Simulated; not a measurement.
Mo31GaHS64: results and run times by method

The system is a supercell of composition Mo31GaHS64 with a charge of −1 per cell. A run at the HSE06 level (97 atoms, 1×1×1 shifted k mesh) took 2.5 min, on one NVIDIA H100 GPU and 4 threads of an AMD EPYC 7R13 (Zen 3), building on an earlier run. Every run below took under five minutes.

Cell: 97 atoms, edges of 12.489, 12.489 and 12.083 Å, angles of 90°, 90° and 120°, 16.83 Å³ per atom. Single points with forces, run with an electronic-structure code. Settings: spin-polarised; total moment held. Each run used one NVIDIA H100 GPU and 4 threads of an AMD EPYC 7R13 (Zen 3).

Method  Basis                         k mesh         Gap (eV)  Largest force (eV/Å)  Net moment (μB)  Wall time  Notes
PBE     PAW (an earlier set), 420 eV  2×2×2 shifted  0.08      0.212                 1.00             49 s       started from an earlier run; also populations, field gradients and analysis of states
r²SCAN  PAW (an earlier set), 500 eV  1×1×1 shifted  0.25      0.376                 1.00             9.2 s
HSE06   PAW (an earlier set), 420 eV  1×1×1 shifted  –         0.597                 –                2.5 min    started from an earlier run; also populations, field gradients and analysis of states

No ratio to PBE is drawn for r²SCAN or HSE06, since the runs differ in settings. At one k point in this cell, the results of HSE06 may be off.

Each time is the wall time of a single run on a host shared with other jobs, which makes it rough. Other jobs may have used the GPU too. The times of the program are those of a development build of December 2026. With spin, its times can include a search for a lower state. Gaps lie between the cell's highest filled and lowest empty level on the k mesh. Results belong to these settings; their convergence is not shown here.
